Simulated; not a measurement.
# Timings for NaHCl: PBE and PBE0

NaHCl has 3 atoms, and is taken here as neutral and with spin multiplicity 2. A run at the PBE0-D4/aug-cc-pVTZ level (123 basis functions) took 6.0 s, on 1 thread of an Arm Neoverse V2. Every run below took under ten seconds.

Neighbour distances: Cl–H 1.16 Å. No bond of normal length joins HCl and Na, which come within 3.56 Å. Single point with forces, computed with an electronic-structure code. Settings: aug-cc-pVTZ (123 functions); unrestricted. PBE0-D4 took 6.0 s on 1 thread of an Arm Neoverse V2. Result: energy −622.84478 hartree, dipole 1.85 D.

Another geometry was used too. Neighbour distances: Cl–H 1.22 Å. No bond of normal length joins HCl and Na, which come within 3.96 Å. Single point with forces, run with an electronic-structure code. Settings: def2-SVPD (53 functions); unrestricted. PBE-D4 took 1.7 s on 1 thread of an Intel Xeon Platinum 8488C (Sapphire Rapids). Result: energy −622.57339 hartree, dipole 1.43 D.

The PBE0-D4/aug-cc-pVTZ run was launched with `dft run input.yaml --threads 1 --pin off --max-ram 2560MiB --backend cpu --events-out ev --progress --plain --runs-dir out`.

Times are wall-clock times, each measured once on a shared host, where other jobs can slow it. The times of the program are those of a development build of December 2026. Unless noted, its times include a search for a lower state from other starts. The results hold for the settings shown, and need not be converged.
